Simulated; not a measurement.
# CuIn: results and run times by method

The system is a crystal of composition CuIn. A run at the r²SCAN level (6 atoms, 6×6×8 k mesh) took 35 s, on 1 thread of an Arm Neoverse V1.

Cell: 6 atoms, space group P6/mmm, edges of 5.381, 5.381 and 4.577 Å, angles of 90°, 90° and 120°, 19.13 Å³ per atom. Single points with forces and stress, computed with an electronic-structure code. Settings: a 6×6×8 k mesh; no spin polarisation. Each run used 1 thread of an Arm Neoverse V1.
- PBE (plane waves to 420 eV with PAW; also bands on a path, DOS, Bader charges, populations and fields on a grid): 1.7 min; no gap, pressure 0.0 GPa
- r²SCAN (plane waves to 500 eV with PAW): 35 s; no gap, pressure −3.3 GPa

No ratio is drawn from the two times, since the runs differ in settings.

The r²SCAN run was launched with `dft run input.yaml --threads 1 --pin off --max-ram 2560MiB --backend cpu --events-out ev --progress --plain --runs-dir out`.

Each time is the wall time of a single run on a host shared with other jobs, which makes it rough. The program was a development build of December 2026, and later builds may differ in speed. The results hold for the settings shown, and need not be converged.
